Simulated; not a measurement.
# Timings for C4H6BClGe: MP2 and CCSD(T)

C4H6BClGe (SMILES ClB1C=CC=[C]1[GeH3]) has 13 atoms, and is taken here as neutral and with spin multiplicity 3, which need not be its ground state. A run at the CCSD(T)/def2-SVP level (150 basis functions) finished in 8.0 min, on 2 threads of an Intel Xeon at 2.5 GHz (Skylake/Cascade Lake). Every run below took under ten minutes.

Neighbour distances include: Ge–C 1.94 Å, B–Cl 1.77 Å, C–C 1.40 to 1.45 Å, B–C 1.54 to 1.55 Å. Single points, computed with an electronic-structure code. Settings: unrestricted. Each run used 2 threads of an Intel Xeon at 2.5 GHz (Skylake/Cascade Lake).

| Method | Basis | Energy (hartree) | Correlation energy (hartree) | Wall time | Notes |
| --- | --- | --- | --- | --- | --- |
| MP2 | def2-TZVPP (329 functions) | −2715.69747 | −1.13233 | 2.1 min | 19 frozen orbitals |
| CCSD(T) | def2-SVP (150 functions) | −2714.97898 | −1.02527 | 8.0 min | 19 frozen orbitals |

No cost ratio is given, since the runs differ in settings.

The CCSD(T)/def2-SVP run was launched with `dft run input.yaml --threads 2 --pin off --max-ram 5220MiB --events-out events.jsonl --progress --plain --runs-dir runs`.

Times are wall-clock times, each measured once on a host shared with other jobs, which makes it rough. The times of the program are those of a development build of December 2026. Unless noted, its times include a search for a lower state from other starts. The results hold for the settings shown, and need not be converged.
